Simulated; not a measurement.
# Timings for CH11NO2Si3: HF and r²SCAN

CH11NO2Si3 (SMILES CN([SiH3])[SiH2]O[SiH2]O) has 18 atoms, and is taken here as neutral and with spin multiplicity 1. A run at the r²SCAN-D4/def2-SVP level (165 basis functions) finished in 0.84 s, on 4 threads of an AMD EPYC 9R45 (Zen 5). Every run below took under ten seconds.

Neighbour distances include: Si–O 1.61 to 1.62 Å, Si–N 1.73 to 1.74 Å, C–N 1.45 Å, Si–H 1.45 to 1.47 Å. Single points, run with an electronic-structure code. Each run used 4 threads of an AMD EPYC 9R45 (Zen 5).
- r²SCAN-D4 (def2-SVP, 165 functions; no search from other starts): 0.84 s; energy −1117.87618 hartree
- HF (STO-3G, 58 functions): 0.14 s; energy −1102.14034 hartree

No cost ratio is given, since the runs differ in settings.

The r²SCAN-D4/def2-SVP run was launched with `dft run input.yaml --threads 4 --pin off --max-ram 7830MiB --events-out events.jsonl --progress --plain --runs-dir runs`.

Times are wall-clock times, each measured once on a host shared with other jobs, which makes it rough. The times of the program are those of a development build of December 2026. Unless noted, its times include a search for a lower state from other starts. The results hold for the settings shown, and need not be converged.
